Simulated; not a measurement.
# The cost of calculations on CH4AlNS

CH4AlNS has 8 atoms, and is taken here with a charge of +1 and with spin multiplicity 2. A run at the r²SCAN0/def2-TZVPD level (199 basis functions) needed 12 s, on 2 threads of an Intel Xeon 6975P-C (Granite Rapids). Every run below took under a minute.

Neighbour distances include: C–S 1.62 Å, Al–N 1.76 Å, Al–C 1.98 Å, Al–H 1.58 Å. Single point with forces, run with an electronic-structure code. Settings: 6-31G (52 functions); unrestricted. B97 took 6.0 s on 2 threads of an Intel Xeon 6975P-C (Granite Rapids). Result: energy −735.36081 hartree.

Another geometry was used too. Neighbour distances include: C–S 1.69 Å, Al–N 1.56 Å, Al–C 1.94 Å, Al–H 1.38 Å. The geometry need not be a minimum. Single point with forces, computed with an electronic-structure code. Settings: def2-TZVPD (199 functions); unrestricted. r²SCAN0 took 12 s on 2 threads of an Intel Xeon 6975P-C (Granite Rapids). Result: energy −735.41379 hartree.

The r²SCAN0/def2-TZVPD run was launched with `dft run in.yaml --threads 2 --pin off --events-out ev --progress --plain --max-ram 4352MiB`.

Each time is the wall time of a single run on a host shared with other jobs, which makes it rough. The times of the program are those of a development build of December 2026. Unless noted, its times include a search for a lower state from other starts. The results hold for the settings shown, and need not be converged.
